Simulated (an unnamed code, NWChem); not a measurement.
# CH5BN2O at 14 levels of theory: results, times and hardware

CH5BN2O (SMILES N=C(N)BO) has 10 atoms, and is taken here as neutral and with spin multiplicity 1. A run at the CCSD(T)/def2-TZVPP level (225 basis functions) needed 2.9 min in the unnamed code, on 2 threads of an Arm Neoverse V1.

Neighbour distances include: C–N 1.28 to 1.37 Å, B–O 1.35 Å, B–C 1.58 Å, O–H 0.96 Å. Single points, computed with the unnamed code. Each run used 2 threads of an Arm Neoverse V1.

| Method | Basis | Energy (hartree) | Correlation energy (hartree) | HOMO–LUMO gap (eV) | Dipole (D) | Wall time | Notes |
| --- | --- | --- | --- | --- | --- | --- | --- |
| BLYP-D4 | def2-TZVPP (225 functions) | −250.78347 | – | 3.35 | – | 3.1 s |  |
| revPBE-D4 | def2-TZVPP (225 functions) | −250.78532 | – | 3.39 | – | 2.7 s |  |
| B97M-V | def2-TZVPP (225 functions) | −250.80884 | – | 3.86 | – | 13 s |  |
| r²SCAN-D4 | def2-TZVPP (225 functions) | −250.70303 | – | 3.80 | 3.68 | 7.0 s | also forces |
| BHLYP-D4 | def2-TZVPP (225 functions) | −250.70796 | – | 7.67 | – | 3.6 s |  |
| HSE06-D4 | def2-TZVPP (225 functions) | −250.54087 | – | 4.74 | – | 3.9 s |  |
| PBE0-D4 | def2-TZVPP (225 functions) | −250.55413 | – | 5.52 | – | 3.6 s |  |
| PBE-QIDH | def2-TZVPP (225 functions) | −250.51035 | – | – | – | 8.0 s | 5 frozen orbitals |
| MP2 | def2-QZVPP (435 functions) | −250.35983 | −0.97487 | – | – | 30 s | 5 frozen orbitals |
| RPA@PBE | def2-TZVPP (225 functions) | −250.75906 | −1.44014 | – | – | 9.0 s | 5 frozen orbitals |
| CCSD(T) | def2-TZVPP (225 functions) | −250.34525 | −0.97228 | – | – | 2.9 min | 5 frozen orbitals |

At the same numerical settings on the same kind of machine, PBE-QIDH/def2-TZVPP took about 2.6 times as long as BLYP-D4/def2-TZVPP, RPA@PBE/def2-TZVPP about 2.9 times and CCSD(T)/def2-TZVPP about 56 times. No ratio to BLYP-D4/def2-TZVPP is drawn for r²SCAN-D4/def2-TZVPP or MP2/def2-QZVPP, since the runs differ in settings.

Neighbour distances at the start include: C–N 1.28 to 1.38 Å, B–O 1.33 Å, B–C 1.59 Å, O–H 0.96 Å. Geometry optimisation, run with the unnamed code. Settings: def2-TZVP (185 functions). PBE0-D4 took 48 s on one NVIDIA H100 GPU and 2 threads of an AMD EPYC 7R13 (Zen 3). Result: energy −250.54937 hartree, dipole 2.40 D.

Neighbour distances include: C–N 1.28 to 1.37 Å, B–O 1.35 Å, B–C 1.58 Å, O–H 0.96 Å. Single points, computed with NWChem 7.3.0. Hardware for each run: 1 thread of an Intel Xeon Platinum 8488C (Sapphire Rapids).

| Method | Basis | Energy (hartree) | Correlation energy (hartree) | HOMO–LUMO gap (eV) | Dipole (D) | Notes |
| --- | --- | --- | --- | --- | --- | --- |
| HF | def2-SVP (95 functions) | −249.07664 | – | – | 4.19 | also forces |
| PBE0 | def2-SVP (95 functions) | −250.25791 | – | 5.48 | 3.69 | also forces |
| MP2 | 6-31+G* (100 functions) | −249.97023 | −0.70605 | – | – | 5 frozen orbitals; also forces |
| CCSD(T) | 6-31G (55 functions) | −249.66998 | −0.52151 | – | – | 5 frozen orbitals |

No ratio to HF/def2-SVP is drawn for PBE0/def2-SVP, MP2/6-31+G* or CCSD(T)/6-31G, since the runs differ in settings.

Another geometry was used too. Neighbour distances include: C–N 1.28 to 1.38 Å, B–O 1.35 Å, B–C 1.58 Å, O–H 0.96 Å. Single points, run with the unnamed code. Settings: def2-TZVPP (225 functions).

| Method | Energy (hartree) | Correlation energy (hartree) | HOMO–LUMO gap (eV) | Dipole (D) | Wall time | Hardware | Notes |
| --- | --- | --- | --- | --- | --- | --- | --- |
| PBE-D4 | −250.54459 | – | 3.73 | 2.42 | 2.6 s | 2 threads, AMD EPYC 7R13 (Zen 3) | also forces |
| CCSD(T) | −250.34536 | −0.97328 | – | – | 8.0 s | 1 × NVIDIA H100 + 2 threads, AMD EPYC 7R13 (Zen 3) | 5 frozen orbitals |

No cost ratio is given, since the runs differ in hardware and settings.

The CCSD(T)/def2-TZVPP (CPU) run was launched with `dft run in.yaml --threads 2 --pin off --events-out ev --progress --plain --max-ram 4352MiB`.

Times are wall-clock times, each measured once on a shared host, where other jobs can slow it. Other jobs may have used the GPU too. The unnamed code was a development build of December 2026, and later builds may differ in speed. Unless noted, its times include a search for a lower state from other starts. The results hold for the settings shown, and need not be converged.
